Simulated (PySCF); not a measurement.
# C7H4FNO at 3 levels of theory: results, times and hardware

C7H4FNO (SMILES N#CC1=CC2OC1C=C2F) has 14 atoms, and is taken here as neutral and with spin multiplicity 1. An NMR calculation at the PBE0/pcSseg-1 level (190 basis functions) needed 35 s in PySCF, on 1 thread of an Arm Neoverse V1. Every run below took under a minute.

Neighbour distances include: C–F 1.33 Å, C–O 1.42 Å, C–N 1.15 Å, C–C 1.32 to 1.55 Å. NMR calculations, computed with PySCF 2.14.0 (with in-house routines). Settings: density fitting. Hardware for each run: 1 thread of an Arm Neoverse V1.
- KT3 (3-21G, 98 functions): 15 s; mean C shielding 98.7 ppm, mean H shielding 27.23 ppm, HOMO–LUMO gap 3.12 eV
- PW91 (pcSseg-1, 190 functions): 40 s; mean C shielding 49.2 ppm, mean H shielding 25.56 ppm, HOMO–LUMO gap 2.93 eV
- PBE0 (pcSseg-1, 190 functions; also field gradients and fields on a grid): 35 s; mean C shielding 54.5 ppm, mean H shielding 25.52 ppm, HOMO–LUMO gap 5.05 eV

No ratio to KT3/3-21G is drawn for PBE0/pcSseg-1, since the runs differ in settings.

Each time is the wall time of a single run on a shared host, where other jobs can slow it. Results belong to these settings; their convergence is not shown here.
